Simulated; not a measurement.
# The cost of calculations on Al2B30P32

The system is a supercell of composition Al2B30P32. A run at the HSE06 level (64 atoms, 1×1×1 shifted k mesh) finished in 77 s, on 8 threads of an AMD EPYC 7R13 (Zen 3).

Cell: 64 atoms, edges of 9.040 Å, angles of 90°, 11.54 Å³ per atom. Single points with forces, populations and analysis of states, run with an electronic-structure code. Settings: a 1×1×1 shifted k mesh; no spin polarisation; symmetry off. Hardware for each run: 8 threads of an AMD EPYC 7R13 (Zen 3).

| Method | Basis | Gap (eV) | Largest force (eV/Å) | Wall time |
| --- | --- | --- | --- | --- |
| r²SCAN | PAW, 500 eV | 2.11 | 0.258 | 19 s |
| HSE06 | PAW, 420 eV | – | 0.174 | 77 s |

No cost ratio is given, since the runs differ in settings. At one k point in this cell, the results of HSE06 may be off.

The HSE06 run was launched with `dft run in.yaml --threads 8 --pin off --max-ram 13300MiB --runs-dir r --events-out ev --progress --plain`.

Times are wall-clock times, each measured once on a shared host, where other jobs can slow it. The program was a development build of December 2026, and later builds may differ in speed. Gaps lie between the cell's highest filled and lowest empty level on the k mesh. Results belong to these settings; their convergence is not shown here.
